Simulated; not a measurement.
The cost of calculations on C2H5Bi

C2H5Bi has 8 atoms, and is taken here as neutral and with spin multiplicity 1. A run at the CCSD(T)/def2-TZVPP level (182 basis functions) took 38 s, on 4 threads of an Arm Neoverse V2, building on an earlier run. Every run below took under a minute.

Neighbour distances: C–Bi 2.26 Å, C–C 1.33 Å, Bi–H 1.81 Å, C–H 1.09 to 1.10 Å. Single points, computed with an electronic-structure code. Settings: no search from other starts; core potential; started from an earlier run. Each one ran with 4 threads of an Arm Neoverse V2.

Method        Basis                       Energy (hartree)  Correlation energy (hartree)  HOMO–LUMO gap (eV)  Dipole (D)  Wall time  Notes
PBE-D4        def2-TZVP (142 functions)   −293.74487        –                             5.05                –           0.90 s
B97M-V        def2-TZVP (142 functions)   −293.82269        –                             5.43                –           3.8 s
r²SCAN-D4     def2-TZVP (142 functions)   −293.87266        –                             5.49                0.94        2.3 s      also forces
HF            def2-TZVP (142 functions)   −292.16574        –                             11.94               –           0.50 s
CAM-B3LYP-D4  def2-TZVP (142 functions)   −293.75123        –                             9.14                –           1.3 s
PBE0-D4       def2-TZVP (142 functions)   −293.72689        –                             7.01                –           1.2 s
r²SCAN0-D4    def2-TZVP (142 functions)   −293.80398        –                             7.28                –           2.1 s
PBE-QIDH      def2-TZVP (142 functions)   −293.47718        –                             –                   –           2.1 s      6 frozen orbitals
MP2           def2-TZVP (142 functions)   −292.92597        −0.76022                      –                   –           0.95 s     6 frozen orbitals
RPA@PBE       def2-TZVP (142 functions)   −293.24296        −1.11722                      –                   –           2.0 s      6 frozen orbitals
CCSD(T)       def2-TZVPP (182 functions)  −292.97236        −0.80523                      –                   –           38 s       6 frozen orbitals

No ratio to PBE-D4/def2-TZVP is drawn for the higher levels, because of different settings or a start from an earlier run.

The CCSD(T)/def2-TZVPP run was launched with:
    dft run in.yaml --threads 4 --pin off --events-out ev --progress --plain --max-ram 3916MiB

Each time is the wall time of a single run on a shared host, where other jobs can slow it. The times of the program are those of a development build of December 2026. Results belong to these settings; their convergence is not shown here.
